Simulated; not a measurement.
# InAl15O24: results and run times by method

The system is a supercell of composition InAl15O24. A run at the HSE06 level (40 atoms, 1×1×1 shifted k mesh) took 11 s, on one NVIDIA H100 GPU and 2 threads of an AMD EPYC 7R13 (Zen 3), building on an earlier run. Every run below took under a minute.

Cell: 40 atoms, edges of 5.181, 10.361 and 10.361 Å, angles of 55.3°, 8.76 Å³ per atom. Single points with forces, run with an electronic-structure code. Settings: a 1×1×1 shifted k mesh; no spin polarisation. Hardware for each run: one NVIDIA H100 GPU and 2 threads of an AMD EPYC 7R13 (Zen 3).

| Method | Basis | Gap (eV) | Largest force (eV/Å) | Wall time | Notes |
| --- | --- | --- | --- | --- | --- |
| PBE | PAW (an earlier set), 550 eV | 5.91 | 0.016 | 2.9 s |  |
| r²SCAN | PAW (an earlier set), 500 eV | 6.66 | 0.125 | 2.2 s |  |
| HSE06 | PAW (an earlier set), 420 eV | 7.81 | 0.201 | 11 s | started from an earlier run; also populations and analysis of states |

No ratio to PBE is drawn for r²SCAN or HSE06, since the runs differ in settings.

Each time is the wall time of a single run on a shared host, where other jobs can slow it. Other jobs may have used the GPU too. The times of the program are those of a development build of December 2026. Gaps lie between the cell's highest filled and lowest empty level on the k mesh. The 1×1×1 mesh is coarse, and a denser one would cost more. Results belong to these settings; their convergence is not shown here.
